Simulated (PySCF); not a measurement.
# C3H11NOSi2: results and run times by method

C3H11NOSi2 (SMILES O[SiH]1C[SiH2]CCN1) has 18 atoms, and is taken here as neutral and with spin multiplicity 1. An NMR calculation at the PBE0/cc-pVDZ level (161 basis functions) needed 24 s in PySCF, on 1 thread of an Intel Xeon Platinum 8488C (Sapphire Rapids). Every run below took under a minute.

Neighbour distances include: Si–O 1.63 Å, Si–N 1.72 Å, Si–C 1.89 to 1.90 Å, C–N 1.45 Å. NMR calculations, run with PySCF 2.14.0 (with in-house routines). Settings: density fitting. Each run used 1 thread of an Intel Xeon Platinum 8488C (Sapphire Rapids).

| Method | Basis | Mean C shielding (ppm) | Mean H shielding (ppm) | HOMO–LUMO gap (eV) | Wall time |
| --- | --- | --- | --- | --- | --- |
| BHandHLYP | pcSseg-1 (188 functions) | 168.9 | 29.79 | 9.64 | 28 s |
| PBE0 | cc-pVDZ (161 functions) | 180.7 | 29.58 | 7.51 | 24 s |

No cost ratio is given, since the runs differ in settings.

Each time is the wall time of a single run on a shared host, where other jobs can slow it. Results belong to these settings; their convergence is not shown here.
